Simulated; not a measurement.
# C4H6Si: results and run times by method

C4H6Si has 11 atoms, and is taken here as neutral and with spin multiplicity 1. A run at the CCSD(T)/def2-TZVPP level (250 basis functions) took 1.7 min, on 4 threads of an Arm Neoverse V1. Every run below took under five minutes.

Neighbour distances: Si–C 1.86 to 2.32 Å, C–C 1.33 to 1.47 Å, Si–H 1.49 Å, C–H 1.08 to 1.09 Å. Single points, computed with an electronic-structure code. Each run used 4 threads of an Arm Neoverse V1.

| Method | Basis | Energy (hartree) | Correlation energy (hartree) | HOMO–LUMO gap (eV) | Dipole (D) | Wall time | Notes |
| --- | --- | --- | --- | --- | --- | --- | --- |
| PBE-D4 | def2-TZVPP (250 functions) | −445.17168 | – | 3.98 | 0.59 | 2.8 s | also forces |
| r²SCAN-D4 | def2-TZVPP (250 functions) | −445.40287 | – | 4.29 | 0.58 | 4.8 s | also forces |
| PBE0-D4 | def2-TZVPP (250 functions) | −445.21635 | – | 5.89 | – | 2.7 s |  |
| ωB97M-V | def2-TZVPP (250 functions) | −445.42916 | – | 10.05 | 0.55 | 11 s | also forces |
| ωB97X-V | def2-TZVPP (250 functions) | −445.43095 | – | 10.23 | – | 7.5 s |  |
| B2PLYP | def2-TZVPP (250 functions) | −445.25993 | – | – | – | 5.5 s | 9 frozen orbitals |
| MP2 | def2-QZVPP (478 functions) | −444.71277 | −0.79800 | – | – | 22 s | 9 frozen orbitals |
| CCSD(T) | def2-TZVPP (250 functions) | −444.72880 | −0.82967 | – | – | 1.7 min | 9 frozen orbitals |

At the same numerical settings on the same kind of machine, r²SCAN-D4/def2-TZVPP took about 1.7 times as long as PBE-D4/def2-TZVPP, and ωB97M-V/def2-TZVPP about 3.8 times. No ratio to PBE-D4/def2-TZVPP is drawn for the other higher levels, since the runs differ in settings.

The CCSD(T)/def2-TZVPP run was launched with `dft run in.yaml --threads 4 --pin off --events-out ev --progress --plain --max-ram 10444MiB`.

Times are wall-clock times, each measured once on a shared host, where other jobs can slow it. The program was a development build of December 2026, and later builds may differ in speed. Unless noted, its times include a search for a lower state from other starts. Results belong to these settings; their convergence is not shown here.
